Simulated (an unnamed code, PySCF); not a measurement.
Timings for CH8Ge2O2Si: r²SCAN, CCSD(T) and more

CH8Ge2O2Si (SMILES O=CO[SiH2][GeH2][GeH3]) has 14 atoms, and is taken here as neutral and with spin multiplicity 1. A run at the CCSD(T)/def2-SVP level (164 basis functions) took 70 s in the unnamed code, on 4 threads of an Arm Neoverse V1.

Neighbour distances include: Ge–Ge 2.42 Å, Ge–Si 2.38 Å, Si–O 1.74 Å, C–O 1.20 to 1.32 Å. Single points, computed with the unnamed code. Each one ran with 4 threads of an Arm Neoverse V1.

Method   Basis                       Energy (hartree)  Correlation energy (hartree)  Wall time  Notes
MP2      def2-TZVPP (343 functions)  −4633.33229       −1.26613                      14 s       26 frozen orbitals
CCSD(T)  def2-SVP (164 functions)    −4632.33787       −1.13483                      70 s       26 frozen orbitals

No ratio is drawn from the two times, since the runs differ in settings.

Another geometry was used too. Neighbour distances include: Ge–Ge 2.38 Å, Ge–Si 2.34 Å, Si–O 1.69 Å, C–O 1.20 to 1.30 Å. TDDFT calculation with polarisability, run with PySCF 2.14.0 (with in-house routines). Settings: def2-SVPD (230 functions); density fitting; PBE0 (6 singlets and 2 triplets). Result: lowest singlet excitation 5.78 eV, HOMO–LUMO gap 7.44 eV.

Another geometry was used too. Neighbour distances include: Ge–Ge 2.38 Å, Ge–Si 2.34 Å, Si–O 1.69 Å, C–O 1.20 to 1.29 Å. Single point, computed with the unnamed code. Settings: def2-SVP (164 functions); no search from other starts. r²SCAN-D4 took 3.0 s on 4 threads of an Arm Neoverse V1. Result: energy −4636.01212 hartree.

The CCSD(T)/def2-SVP run was launched with:
    dft run input.yaml --threads 4 --pin off --max-ram 7830MiB --events-out events.jsonl --progress --plain --runs-dir runs

Times are wall-clock times, each measured once on a host shared with other jobs, which makes it rough. The unnamed code was a development build of December 2026, and later builds may differ in speed. Unless noted, its times include a search for a lower state from other starts. Results belong to these settings; their convergence is not shown here.
